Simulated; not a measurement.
# Si48C47AsH at 5 levels of theory: results, times and hardware

The system is a supercell of composition Si48C47AsH with a charge of +1 per cell. A run at the HSE06 level (97 atoms, 1×1×1 shifted k mesh) finished in 13 min, on 7 threads of an Arm Neoverse V2.

Cell: 97 atoms, edges of 9.234, 10.663 and 10.076 Å, angles of 90°, 10.23 Å³ per atom. Single points with forces, populations and analysis of states, run with an electronic-structure code. Settings: a 1×1×1 shifted k mesh; spin-polarised; symmetry off.

| Method | Basis | Gap (eV) | Largest force (eV/Å) | Net moment (μB) | Wall time | Hardware |
| --- | --- | --- | --- | --- | --- | --- |
| LDA | PAW, 420 eV | 0.53 | 0.073 | 1.00 | 5.7 s | 1 × NVIDIA H100 + 4 threads, AMD EPYC 7R13 (Zen 3) |
| PBE | PAW, 420 eV | 0.69 | 0.037 | 1.00 | 6.0 s | 1 × NVIDIA H100 + 4 threads, AMD EPYC 7R13 (Zen 3) |
| r²SCAN | PAW, 500 eV | 1.16 | 0.271 | 1.00 | 12 s | 1 × NVIDIA H100 + 4 threads, AMD EPYC 7R13 (Zen 3) |
| HSE06 | PAW, 420 eV | – | 0.180 | – | 13 min | 7 threads, Arm Neoverse V2 |
| PBE0 | PAW, 420 eV | – | 0.185 | – | 65 s | 1 × NVIDIA H100 + 4 threads, AMD EPYC 7R13 (Zen 3) |

No ratio to PBE is drawn for r²SCAN, HSE06 or PBE0, because of different hardware or settings or searches for a lower state. At one k point in this cell, the results of HSE06 and PBE0 may be off.

The PBE0 run was launched with `dft run in.yaml --threads 4 --pin off --max-ram 42750MiB --runs-dir r --events-out ev --progress --plain --backend cuda --devices 0, --max-vram 37GiB`.

Times are wall-clock times, each measured once on a host shared with other jobs, which makes it rough. Other jobs may have used the GPU too. The program was a development build of December 2026, and later builds may differ in speed. With spin, its times can include a search for a lower state. Gaps lie between the cell's highest filled and lowest empty level on the k mesh. The results hold for the settings shown, and need not be converged.
